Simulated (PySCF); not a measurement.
# The cost of calculations on C4H6F3N

C4H6F3N (SMILES [H]N=C(C)CC(F)(F)F) has 14 atoms, and is taken here as neutral and with spin multiplicity 1. An NMR calculation at the PBE0/pcSseg-1 level (166 basis functions) took 26 s in PySCF, on 1 thread of an Arm Neoverse V1. Every run below took under a minute.

Neighbour distances include: C–F 1.34 Å, C–N 1.26 Å, C–C 1.50 to 1.52 Å, N–H 1.02 Å. NMR calculations with field gradients and fields on a grid, run with PySCF 2.14.0 (with in-house routines). Settings: density fitting. Each one ran with 1 thread of an Arm Neoverse V1.

| Method | Basis | Mean C shielding (ppm) | Mean H shielding (ppm) | HOMO–LUMO gap (eV) | Wall time |
| --- | --- | --- | --- | --- | --- |
| CAM-B3LYP | pcSseg-0 (84 functions) | 88.3 | 28.97 | 9.90 | 15 s |
| PBE0 | pcSseg-1 (166 functions) | 89.1 | 27.78 | 7.48 | 26 s |

No cost ratio is given, since the runs differ in settings.

Times are wall-clock times, each measured once on a host shared with other jobs, which makes it rough. The results hold for the settings shown, and need not be converged.
